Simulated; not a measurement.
# What LDA and CCSD(T) cost for C8H8O

C8H8O (SMILES C=COc1ccccc1) has 17 atoms, and is taken here as neutral and with spin multiplicity 1. A run at the CCSD(T)/def2-TZVPP level (391 basis functions) finished in 24 s, on one NVIDIA H100 GPU and 2 threads of an AMD EPYC 7R13 (Zen 3). Every run below took under a minute.

Neighbour distances: C–O 1.36 Å, C–C 1.32 to 1.39 Å, C–H 1.08 to 1.09 Å. Single points, run with an electronic-structure code. Hardware for each run: one NVIDIA H100 GPU and 2 threads of an AMD EPYC 7R13 (Zen 3).

| Method | Basis | Energy (hartree) | Correlation energy (hartree) | HOMO–LUMO gap (eV) | Dipole (D) | Wall time | Notes |
| --- | --- | --- | --- | --- | --- | --- | --- |
| LDA | def2-TZVPP (391 functions) | −381.60954 | – | 4.13 | – | 8.0 s |  |
| revPBE-D4 | def2-TZVPP (391 functions) | −384.94412 | – | 4.19 | – | 6.5 s |  |
| B97M-V | def2-TZVPP (391 functions) | −384.99859 | – | 4.61 | – | 9.0 s |  |
| r²SCAN-D4 | def2-TZVPP (391 functions) | −384.78608 | – | 4.53 | 0.93 | 7.0 s | also forces |
| BHLYP-D4 | def2-TZVPP (391 functions) | −384.79015 | – | 8.03 | – | 5.5 s |  |
| HSE06-D4 | def2-TZVPP (391 functions) | −384.53716 | – | 5.35 | – | 6.5 s |  |
| PBE0-D4 | def2-TZVPP (391 functions) | −384.55914 | – | 6.12 | – | 7.5 s |  |
| B2PLYP | def2-TZVPP (391 functions) | −384.67548 | – | – | – | 6.0 s | 9 frozen orbitals |
| MP2 | def2-QZVPP (753 functions) | −384.18381 | −1.59149 | – | – | 7.5 s | 9 frozen orbitals |
| RPA@PBE | def2-TZVPP (391 functions) | −384.85527 | −2.36404 | – | – | 4.9 s | 9 frozen orbitals |
| CCSD(T) | def2-TZVPP (391 functions) | −384.18112 | −1.60514 | – | – | 24 s | 9 frozen orbitals |

No ratio to LDA/def2-TZVPP is drawn for the higher levels, because of different settings or a GPU on a shared host.

The CCSD(T)/def2-TZVPP run was launched with `dft run in.yaml --threads 2 --pin off --events-out ev --progress --plain --max-ram 32768MiB --backend cuda --devices 0, --max-vram 18GiB`.

Times are wall-clock times, each measured once on a host shared with other jobs, which makes it rough. Other jobs may have used the GPU too. The program was a development build of December 2026, and later builds may differ in speed. Unless noted, its times include a search for a lower state from other starts. Results belong to these settings; their convergence is not shown here.
